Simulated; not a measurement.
# ZnSiH3O: results and run times by method

ZnSiH3O has 6 atoms, and is taken here with a charge of +1 and with spin multiplicity 1. A run at the CCSD(T)/def2-TZVP level (134 basis functions) finished in 99 s, on 1 thread of an Arm Neoverse N1.

Neighbour distances: Zn–Si 2.52 Å, Si–O 1.64 Å, Si–H 1.49 to 1.50 Å, O–H 0.98 Å. Single points, run with an electronic-structure code. Each run used 1 thread of an Arm Neoverse N1.

| Method | Basis | Energy (hartree) | Correlation energy (hartree) | HOMO–LUMO gap (eV) | Wall time | Notes |
| --- | --- | --- | --- | --- | --- | --- |
| PBE0 | def2-TZVPD (161 functions) | −2145.26593 | – | 4.99 | 14 s | also forces |
| CCSD(T) | def2-TZVP (134 functions) | −2144.13935 | −0.96574 | – | 99 s | 11 frozen orbitals |

No ratio is drawn from the two times, since the runs differ in settings.

Another geometry was used too. Neighbour distances: Zn–Si 2.48 Å, Si–O 1.59 Å, Si–H 1.46 Å, O–H 0.96 Å. Single point, run with an electronic-structure code. Settings: def2-SVP (78 functions); no search from other starts. r²SCAN-D4 took 4.5 s on 1 thread of an Arm Neoverse N1. Result: energy −2145.16758 hartree, HOMO–LUMO gap 3.60 eV.

The CCSD(T)/def2-TZVP run was launched with `dft run input.yaml --threads 1 --pin off --max-ram 2610MiB --events-out events.jsonl --progress --plain --runs-dir runs`.

Each time is the wall time of a single run on a shared host, where other jobs can slow it. The program was a development build of December 2026, and later builds may differ in speed. Unless noted, its times include a search for a lower state from other starts. Results belong to these settings; their convergence is not shown here.
